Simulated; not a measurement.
# The cost of calculations on C3H10B2

C3H10B2 (SMILES BCCBC) has 15 atoms, and is taken here as neutral and with spin multiplicity 1. A run at the CCSD(T)/def2-TZVPP level (295 basis functions) took 14 min, on 4 threads of an Arm Neoverse V1.

Neighbour distances: C–C 1.55 Å, B–C 1.55 to 1.57 Å, C–H 1.09 to 1.10 Å, B–H 1.20 Å. Single points, run with an electronic-structure code. Each run used 4 threads of an Arm Neoverse V1.

| Method | Basis | Energy (hartree) | Correlation energy (hartree) | HOMO–LUMO gap (eV) | Dipole (D) | Wall time | Notes |
| --- | --- | --- | --- | --- | --- | --- | --- |
| LDA | def2-TZVPP (295 functions) | −168.31697 | – | 4.69 | – | 1.6 s |  |
| BLYP-D4 | def2-TZVPP (295 functions) | −169.97327 | – | 4.94 | – | 2.7 s |  |
| B97M-V | def2-TZVPP (295 functions) | −170.09167 | – | 5.53 | – | 11 s |  |
| r²SCAN-D4 | def2-TZVPP (295 functions) | −169.94907 | – | 5.55 | 1.10 | 5.5 s | also forces |
| HSE06-D4 | def2-TZVPP (295 functions) | −169.83043 | – | 6.40 | – | 3.6 s |  |
| PBE0-D4 | def2-TZVPP (295 functions) | −169.84315 | – | 7.18 | – | 3.3 s |  |
| r²SCANh-D4 | def2-TZVPP (295 functions) | −169.94586 | – | 6.37 | – | 5.5 s |  |
| PBE-QIDH | def2-TZVPP (295 functions) | −169.81225 | – | – | – | 7.0 s | 5 frozen orbitals |
| MP2 | def2-QZVPP (585 functions) | −169.61394 | −0.77717 | – | – | 32 s | 5 frozen orbitals |
| RPA@PBE | def2-TZVPP (295 functions) | −170.07724 | −1.29499 | – | – | 6.5 s | 5 frozen orbitals |
| CCSD(T) | def2-TZVPP (295 functions) | −169.65249 | −0.82396 | – | – | 14 min | 5 frozen orbitals |

On like hardware and at like settings, PBE-QIDH/def2-TZVPP took about 4.5 times as long as LDA/def2-TZVPP, RPA@PBE/def2-TZVPP about 4.2 times and CCSD(T)/def2-TZVPP about 550 times. No ratio to LDA/def2-TZVPP is drawn for r²SCAN-D4/def2-TZVPP or MP2/def2-QZVPP, since the runs differ in settings.

Times are wall-clock times, each measured once on a host shared with other jobs, which makes it rough. The times of the program are those of a development build of December 2026. Unless noted, its times include a search for a lower state from other starts. Results belong to these settings; their convergence is not shown here.
